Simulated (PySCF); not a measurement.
# Timings for C3H12F2N3O2: B97-2 and PBE0

C3H12F2N3O2 (SMILES COC(F)=C([O-])F.N.N.N) has 22 atoms, and is taken here with a charge of −1 and with spin multiplicity 1. An NMR calculation at the PBE0/pcSseg-1 level (230 basis functions) finished in 80 s in PySCF, on 1 thread of an Arm Neoverse V2. Every run below took under five minutes.

Neighbour distances include: C–F 1.40 to 1.43 Å, C–O 1.24 to 1.42 Å, C–C 1.35 Å, N–H 1.01 to 1.03 Å. No bond of normal length joins C3H3F2O2, NH3, NH3 and NH3, which come within 1.87 Å. NMR calculations with field gradients, run with PySCF 2.14.0 (with in-house routines). Settings: density fitting. Hardware for each run: 1 thread of an Arm Neoverse V2.
- B97-2 (cc-pVDZ, 200 functions; continuum solvent, benzene): 73 s; mean C shielding 83.8 ppm, mean H shielding 30.24 ppm, HOMO–LUMO gap 5.80 eV
- PBE0 (pcSseg-1, 230 functions): 80 s; mean C shielding 63.4 ppm, mean H shielding 29.80 ppm, HOMO–LUMO gap 5.42 eV

No cost ratio is given, since the runs differ in settings.

Times are wall-clock times, each measured once on a shared host, where other jobs can slow it. Results belong to these settings; their convergence is not shown here.
